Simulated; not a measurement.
How long does CCSD(T) take for C3H8Ge2?

C3H8Ge2 (SMILES CC#[C][GeH2][GeH3]) has 13 atoms, and is taken here as neutral and with spin multiplicity 1. A run at the CCSD(T)/def2-SVP level (146 basis functions) needed 31 s, on 4 threads of an Arm Neoverse V2.

Neighbour distances include: Ge–Ge 2.44 Å, Ge–C 1.90 Å, C–C 1.23 to 1.45 Å, Ge–H 1.55 Å. Single points, run with an electronic-structure code. Each run used 4 threads of an Arm Neoverse V2.

Method   Basis                       Energy (hartree)  Correlation energy (hartree)  Wall time  Notes
MP2      def2-TZVPP (301 functions)  −4269.98708       −0.99968                      7.2 s      21 frozen orbitals
CCSD(T)  def2-SVP (146 functions)    −4269.26255       −0.93279                      31 s       21 frozen orbitals

No ratio is drawn from the two times, since the runs differ in settings.

Another geometry was used too. Neighbour distances include: Ge–Ge 2.37 Å, Ge–C 1.89 Å, C–C 1.21 to 1.45 Å, Ge–H 1.50 to 1.51 Å. Single point, computed with an electronic-structure code. Settings: def2-SVP (146 functions); no search from other starts. r²SCAN-D4 took 1.7 s on 4 threads of an Arm Neoverse V2. Result: energy −4272.38069 hartree.

The CCSD(T)/def2-SVP run was launched with:
    dft run input.yaml --threads 4 --pin off --max-ram 7830MiB --events-out events.jsonl --progress --plain --runs-dir runs

Each time is the wall time of a single run on a shared host, where other jobs can slow it. The program was a development build of December 2026, and later builds may differ in speed. Unless noted, its times include a search for a lower state from other starts. The results hold for the settings shown, and need not be converged.
